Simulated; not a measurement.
# Timings for Be2Cl4: PBE, PBE0 and more

Be2Cl4 has 6 atoms, and is taken here with a charge of −1 and with spin multiplicity 2. A run at the PBE0-D4/def2-TZVPD level (228 basis functions) needed 38 s, on 4 threads of an Arm Neoverse N1, building on an earlier run.

Neighbour distances: Be–Cl 1.84 to 2.04 Å. Single points, computed with an electronic-structure code. Settings: def2-TZVPD (228 functions); unrestricted; no search from other starts; started from an earlier run. Hardware for each run: 4 threads of an Arm Neoverse N1.

| Method | Energy (hartree) | Wall time |
| --- | --- | --- |
| PBE-D4 | −1869.85899 | 19 s |
| r²SCAN-D4 | −1870.52880 | 60 s |
| PBE0-D4 | −1870.01534 | 38 s |

No ratio to PBE-D4 is drawn for r²SCAN-D4 or PBE0-D4, because of a start from an earlier run. The highest filled level lies above zero in at least one run, where the extra charge is then held only by the finite basis.

The PBE0-D4 run was launched with `dft run in.yaml --threads 4 --pin off --events-out ev --progress --plain --max-ram 3916MiB`.

Times are wall-clock times, each measured once on a shared host, where other jobs can slow it. The times of the program are those of a development build of December 2026. Results belong to these settings; their convergence is not shown here.
